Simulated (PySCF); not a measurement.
# C6H3FSe2 at 2 levels of theory: results, times and hardware

C6H3FSe2 (SMILES C#CC(F)=C1[Se]C=C[Se]1) has 12 atoms, and is taken here as neutral and with spin multiplicity 1. An NMR calculation at the PBE0/6-31G* level (168 basis functions) took 45 s in PySCF, on 1 thread of an Arm Neoverse N1. Every run below took under five minutes.

Neighbour distances: C–Se 1.88 to 1.90 Å, C–F 1.37 Å, C–C 1.20 to 1.40 Å, C–H 1.05 to 1.08 Å. NMR calculation, computed with PySCF 2.14.0 (with in-house routines). Settings: 6-31G* (168 functions); density fitting. PBE0 took 45 s on 1 thread of an Arm Neoverse N1. Result: mean C shielding 83.8 ppm, mean H shielding 27.11 ppm, HOMO–LUMO gap 4.61 eV.

Another geometry was used too. Neighbour distances: C–Se 1.87 to 1.88 Å, C–F 1.36 Å, C–C 1.21 to 1.41 Å, C–H 1.06 to 1.08 Å. NMR calculation, run with PySCF 2.14.0 (with in-house routines). Settings: def2-SVP (177 functions); density fitting. OPBE took 61 s on 1 thread of an Arm Neoverse N1. Result: mean C shielding 85.3 ppm, mean H shielding 26.42 ppm, HOMO–LUMO gap 2.95 eV.

Times are wall-clock times, each measured once on a host shared with other jobs, which makes it rough. The results hold for the settings shown, and need not be converged.
